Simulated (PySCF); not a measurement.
# CH4BrNSi: results and run times by method

CH4BrNSi (SMILES [H]N=C[SiH2]Br) has 8 atoms, and is taken here as neutral and with spin multiplicity 1. An NMR calculation at the B3LYP/pcSseg-2 level (234 basis functions) finished in 21 s in PySCF, on 1 thread of an Arm Neoverse V1. Every run below took under a minute.

Neighbour distances include: Si–Br 2.23 Å, Si–C 1.90 Å, C–N 1.27 Å, Si–H 1.49 Å. NMR calculations, run with PySCF 2.14.0 (with in-house routines). Settings: pcSseg-2 (234 functions); density fitting.
- BLYP: 28 s on 1 thread of an Arm Neoverse V1; mean C shielding −15.2 ppm, mean H shielding 23.12 ppm, HOMO–LUMO gap 3.86 eV
- PBE: 28 s on 1 thread of an Arm Neoverse V1; mean C shielding −11.0 ppm, mean H shielding 22.77 ppm, HOMO–LUMO gap 3.81 eV
- B3LYP: 21 s on 1 thread of an Arm Neoverse V1; mean C shielding −12.4 ppm, mean H shielding 23.22 ppm, HOMO–LUMO gap 5.86 eV
- PBE0: 42 s on 1 thread of an Arm Neoverse N1; mean C shielding −7.3 ppm, mean H shielding 22.96 ppm, HOMO–LUMO gap 6.31 eV

At the same numerical settings on the same kind of machine, B3LYP took about 0.75 times as long as PBE. A ratio under one can come from fewer iterations or a quieter host. No ratio to PBE is drawn for PBE0, since the runs differ in hardware.

Times are wall-clock times, each measured once on a host shared with other jobs, which makes it rough. The results hold for the settings shown, and need not be converged.
